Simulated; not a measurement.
# The cost of calculations on SnSiH4OCl

SnSiH4OCl (SMILES [OH][Sn]([SiH3])[Cl]) has 8 atoms, and is taken here as neutral and with spin multiplicity 2. A run at the r²SCAN-D4/def2-SVP level (96 basis functions) took 2.4 s, on 2 threads of an Intel Xeon Platinum 8375C (Ice Lake). Every run below took under ten seconds.

Neighbour distances include: Sn–Cl 2.41 Å, Sn–Si 2.84 Å, Sn–O 2.06 Å, Si–H 1.46 to 1.47 Å. Single points, run with an electronic-structure code. Settings: unrestricted. Each one ran with 2 threads of an Intel Xeon Platinum 8375C (Ice Lake).

| Method | Basis | Energy (hartree) | Wall time | Notes |
| --- | --- | --- | --- | --- |
| r²SCAN-D4 | def2-SVP (96 functions) | −1041.34323 | 2.4 s | no search from other starts; core potential |
| HF | STO-3G (54 functions) | −6779.68022 | 1.2 s |  |

No ratio is drawn from the two times, since the runs differ in settings.

The r²SCAN-D4/def2-SVP run was launched with `dft run input.yaml --threads 2 --pin off --max-ram 4350MiB --events-out events.jsonl --progress --plain --runs-dir runs`.

Each time is the wall time of a single run on a shared host, where other jobs can slow it. The program was a development build of December 2026, and later builds may differ in speed. Unless noted, its times include a search for a lower state from other starts. The results hold for the settings shown, and need not be converged.
